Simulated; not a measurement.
# The cost of calculations on CH5F2N2O

CH5F2N2O (SMILES [NH3+]NC(O)(F)F) has 11 atoms, and is taken here with a charge of +1 and with spin multiplicity 1. A run at the CCSD(T)/def2-SVP level (109 basis functions) took 21 s, on 2 threads of an Arm Neoverse V1.

Neighbour distances include: C–F 1.35 to 1.36 Å, C–O 1.32 Å, N–N 1.41 Å, C–N 1.44 Å. Single points, run with an electronic-structure code. Each one ran with 2 threads of an Arm Neoverse V1.
- PBE0 (def2-SVPD, 169 functions; also forces): 6.6 s; energy −424.52318 hartree, HOMO–LUMO gap 9.20 eV
- MP2 (def2-TZVPP, 256 functions; 6 frozen orbitals): 8.7 s; energy −424.64775 hartree, correlation energy −1.30872 hartree
- CCSD(T) (def2-SVP, 109 functions; 6 frozen orbitals): 21 s; energy −423.90183 hartree, correlation energy −1.07869 hartree

No ratio to PBE0/def2-SVPD is drawn for MP2/def2-TZVPP or CCSD(T)/def2-SVP, since the runs differ in settings.

Another geometry was used too. Neighbour distances include: C–F 1.36 to 1.39 Å, C–O 1.30 Å, N–N 1.43 Å, C–N 1.43 Å. Single point, run with an electronic-structure code. Settings: def2-SVP (109 functions); no search from other starts. r²SCAN-D4 took 2.4 s on 2 threads of an Arm Neoverse V1. Result: energy −424.71912 hartree.

The CCSD(T)/def2-SVP run was launched with `dft run input.yaml --threads 2 --pin off --max-ram 4350MiB --events-out events.jsonl --progress --plain --runs-dir runs`.

Times are wall-clock times, each measured once on a shared host, where other jobs can slow it. The times of the program are those of a development build of December 2026. Unless noted, its times include a search for a lower state from other starts. Results belong to these settings; their convergence is not shown here.
